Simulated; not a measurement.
# AlBPO at 4 levels of theory: results, times and hardware

AlBPO (SMILES [O+]#[B-][P+]#[Al-2]) has 4 atoms, and is taken here with a charge of −1 and with spin multiplicity 1. A run at the CCSD(T)/def2-SVPD level (91 basis functions) needed 9.6 s, on 1 thread of an AMD EPYC (Zen 3).

Neighbour distances: Al–P 2.28 Å, B–P 1.83 Å, B–O 1.23 Å. Single points, run with an electronic-structure code. Hardware for each run: 1 thread of an AMD EPYC (Zen 3).
- PBE0 (def2-TZVPD, 163 functions; also forces): 23 s; energy −683.68207 hartree, HOMO–LUMO gap 3.68 eV
- MP2 (def2-TZVPPD, 173 functions; 12 frozen orbitals): 17 s; energy −682.90401 hartree, correlation energy −0.54164 hartree
- CCSD(T) (def2-SVPD, 91 functions; 12 frozen orbitals): 9.6 s; energy −682.54757 hartree, correlation energy −0.49575 hartree

No ratio to PBE0/def2-TZVPD is drawn for MP2/def2-TZVPPD or CCSD(T)/def2-SVPD, since the runs differ in settings. A busy host probably lengthened the run of PBE0/def2-TZVPD.

Another geometry was used too. Neighbour distances: Al–P 2.26 Å, B–P 1.78 Å, B–O 1.22 Å. Single point, computed with an electronic-structure code. Settings: def2-SVPD (91 functions); no search from other starts. r²SCAN-D4 took 4.5 s on 1 thread of an AMD EPYC (Zen 3). Result: energy −683.62490 hartree.

The CCSD(T)/def2-SVPD run was launched with `dft run input.yaml --threads 1 --pin off --max-ram 2610MiB --events-out events.jsonl --progress --plain --runs-dir runs`.

Times are wall-clock times, each measured once on a shared host, where other jobs can slow it. The program was a development build of December 2026, and later builds may differ in speed. Unless noted, its times include a search for a lower state from other starts. Results belong to these settings; their convergence is not shown here.
